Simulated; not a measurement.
# How long does PBE0 take for Si28H34?

Si28H34 has 62 atoms, and is taken here as neutral and with spin multiplicity 3, which need not be its ground state. A run at the PBE0-D4/def2-SVP level (674 basis functions) took 29 s, on one NVIDIA H100 GPU and 4 threads of an AMD EPYC 7R13 (Zen 3). Every run below took under a minute.

Neighbour distances: Si–Si 2.35 to 2.37 Å, Si–H 1.50 Å. Single points, computed with an electronic-structure code. Settings: def2-SVP (674 functions); unrestricted; no search from other starts; density fitting. Each one ran with one NVIDIA H100 GPU and 4 threads of an AMD EPYC 7R13 (Zen 3).
- PBE-D4 (started from an earlier run): 10 s; energy −8119.96166 hartree
- PBE0-D4: 29 s; energy −8120.76640 hartree

No ratio is drawn from the two times, since the runs differ in settings.

The PBE0-D4 run was launched with `dft run in.yaml --threads 4 --pin off --events-out ev --progress --plain --max-ram 46080MiB --backend cuda --devices 0, --max-vram 37GiB`.

Times are wall-clock times, each measured once on a host shared with other jobs, which makes it rough. Other jobs may have used the GPU too. The times of the program are those of a development build of December 2026. The results hold for the settings shown, and need not be converged.
